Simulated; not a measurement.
# How long does CCSD(T) take for AlSiH2ClF?

AlSiH2ClF has 6 atoms, and is taken here with a charge of −1 and with spin multiplicity 1. A run at the CCSD(T)/def2-TZVPPD level (221 basis functions) finished in 71 s, on 2 threads of an Arm Neoverse V2. Every run below took under five minutes.

Neighbour distances: Al–Cl 2.26 Å, Al–Si 2.61 Å, Si–F 1.65 Å, Si–H 1.52 Å. Single points, run with an electronic-structure code. Settings: def2-TZVPPD (221 functions). Each run used 2 threads of an Arm Neoverse V2.

| Method | Energy (hartree) | Correlation energy (hartree) | HOMO–LUMO gap (eV) | Wall time | Notes |
| --- | --- | --- | --- | --- | --- |
| PBE-D4 | −1092.83855 | – | – | 2.6 s |  |
| r²SCAN-D4 | −1093.27405 | – | – | 5.5 s |  |
| B3LYP-D4 | −1093.47485 | – | – | 3.8 s |  |
| PBE0-D4 | −1092.92217 | – | 3.20 | 3.7 s |  |
| ωB97M-V | −1093.31653 | – | – | 13 s |  |
| CCSD(T) | −1091.88311 | −0.71444 | – | 71 s | 16 frozen orbitals |

At the same numerical settings on the same kind of machine, r²SCAN-D4 took about 2.1 times as long as PBE-D4, ωB97M-V about 4.8 times and CCSD(T) about 27 times.

The CCSD(T) run was launched with `dft run in.yaml --threads 2 --pin off --events-out ev --progress --plain --max-ram 4352MiB`.

Times are wall-clock times, each measured once on a host shared with other jobs, which makes it rough. The times of the program are those of a development build of December 2026. Unless noted, its times include a search for a lower state from other starts. Results belong to these settings; their convergence is not shown here.
